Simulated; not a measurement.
# How long does r²SCAN take for TiFeTe?

The system is a crystal of composition TiFeTe. A relaxation of cell and atoms at the r²SCAN level (3 atoms, 8×8×8 k mesh) needed 31 s, on 1 thread of an Intel Xeon 6975P-C (Granite Rapids). Every run below took under a minute.

Starting cell: 3 atoms, space group F-43m, edges of 4.135 Å, angles of 60°, 16.67 Å³ per atom. Relaxations of cell and atoms, computed with an electronic-structure code. Settings: an 8×8×8 k mesh; no spin polarisation.

| Method | Basis | Relaxed volume (Å³/atom) | Gap (eV) | Wall time | Hardware |
| --- | --- | --- | --- | --- | --- |
| PBE | PAW, 420 eV | 16.96 | 0.98 | 20 s | 1 thread, Arm Neoverse V1 |
| r²SCAN | PAW, 500 eV | 16.63 | 1.28 | 31 s | 1 thread, Intel Xeon 6975P-C (Granite Rapids) |

No ratio is drawn from the two times, since the runs differ in hardware and settings.

The r²SCAN run was launched with `dft run input.yaml --threads 1 --pin off --max-ram 2560MiB --backend cpu --events-out ev --progress --plain --runs-dir out`.

Times are wall-clock times, each measured once on a host shared with other jobs, which makes it rough. The times of the program are those of a development build of December 2026. Gaps are read on the k mesh, which can miss the band edges. Results belong to these settings; their convergence is not shown here.
